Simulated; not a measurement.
Timings for V3Cd: PBE and r²SCAN

The system is a crystal of composition V3Cd. A run at the r²SCAN level (4 atoms, 12×12×12 k mesh) took 26 s, on 1 thread of an Arm Neoverse V1. Every run below took under a minute.

Cell: 4 atoms, space group Fm-3m, edges of 4.409 Å, angles of 60°, 15.15 Å³ per atom. Single points with forces and stress, run with an electronic-structure code. Settings: a 12×12×12 k mesh. Hardware for each run: 1 thread of an Arm Neoverse V1.

Method  Basis        Gap (eV)  Pressure (GPa)  Wall time  Notes
PBE     PAW, 420 eV  none      0.0             58 s       spin-polarised; also populations and fields on a grid
r²SCAN  PAW, 500 eV  none      −3.1            26 s       no spin polarisation

No ratio is drawn from the two times, since the runs differ in settings.

The r²SCAN run was launched with:
    dft run input.yaml --threads 1 --pin off --max-ram 2560MiB --backend cpu --events-out ev --progress --plain --runs-dir out

Times are wall-clock times, each measured once on a shared host, where other jobs can slow it. The program was a development build of December 2026, and later builds may differ in speed. Some runs may not have reached the lowest state. The results hold for the settings shown, and need not be converged.
